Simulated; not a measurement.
# C8H18MoO4 at 5 levels of theory: results, times and hardware

C8H18MoO4 has 31 atoms, and is taken here as neutral and with spin multiplicity 1. A run at the RPA@PBE/def2-SVP level (289 basis functions) finished in 29 s, on 4 threads of an Arm Neoverse V1, building on an earlier run. Every run below took under a minute.

Neighbour distances: Mo–O 1.71 to 1.87 Å, C–O 1.45 Å, C–C 1.53 Å, C–H 1.11 Å. Single points, run with an electronic-structure code. Settings: no search from other starts; core potential; started from an earlier run. Each run used 4 threads of an Arm Neoverse V1.
- PBE-D4 (def2-SVP, 289 functions): 7.5 s; energy −683.85373 hartree, HOMO–LUMO gap 4.21 eV
- r²SCAN-D4 (def2-TZVP, 520 functions): 29 s; energy −684.96283 hartree, HOMO–LUMO gap 4.57 eV
- PBE0-D4 (def2-SVP, 289 functions): 16 s; energy −683.82070 hartree, HOMO–LUMO gap 6.44 eV
- MP2 (def2-SVP, 289 functions; 12 frozen orbitals): 17 s; energy −682.39352 hartree, correlation energy −2.39417 hartree
- RPA@PBE (def2-SVP, 289 functions; 12 frozen orbitals): 29 s; energy −683.46345 hartree, correlation energy −3.60895 hartree

No ratio to PBE-D4/def2-SVP is drawn for the higher levels, because of different settings or a start from an earlier run.

The RPA@PBE/def2-SVP run was launched with `dft run in.yaml --threads 4 --pin off --events-out ev --progress --plain --max-ram 6963MiB`.

Times are wall-clock times, each measured once on a host shared with other jobs, which makes it rough. The times of the program are those of a development build of December 2026. The results hold for the settings shown, and need not be converged.
